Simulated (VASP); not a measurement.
Nb2B2SnO at 2 levels of theory: results, times and hardware

The system is a crystal of composition Nb2B2SnO. A run at the r²SCAN level (6 atoms, 12×12×4 k mesh) needed 15 min in VASP, with 1 MPI rank on an Intel Xeon.

Cell: 6 atoms, space group P-3m1, edges of 3.358, 3.358 and 9.473 Å, angles of 90°, 90° and 120°, 15.42 Å³ per atom. Single points with forces and stress, run with VASP 6.6.1. Settings: a 12×12×4 k mesh; no spin polarisation.

Method  Basis                            Gap (eV)  Pressure (GPa)  Largest force (eV/Å)  Wall time  Hardware
PBE     PAW (B, Nb_sv, O, Sn_d), 600 eV  none      −0.2            0.014                 3.8 min    1 MPI rank, AMD EPYC (Zen 5)
r²SCAN  PAW (B, Nb_sv, O, Sn_d), 660 eV  none      −1.5            0.075                 15 min     1 MPI rank, Intel Xeon

No cost ratio is given, since the runs differ in hardware and settings. The time of r²SCAN includes a first step with PBE, which took 3.7 min.

Each step of the r²SCAN run was launched with:
    mpirun -np 1 vasp_std > vasp.out

Times are wall-clock times, each measured once on a host shared with other jobs, which makes it rough. The results hold for the settings shown, and need not be converged.
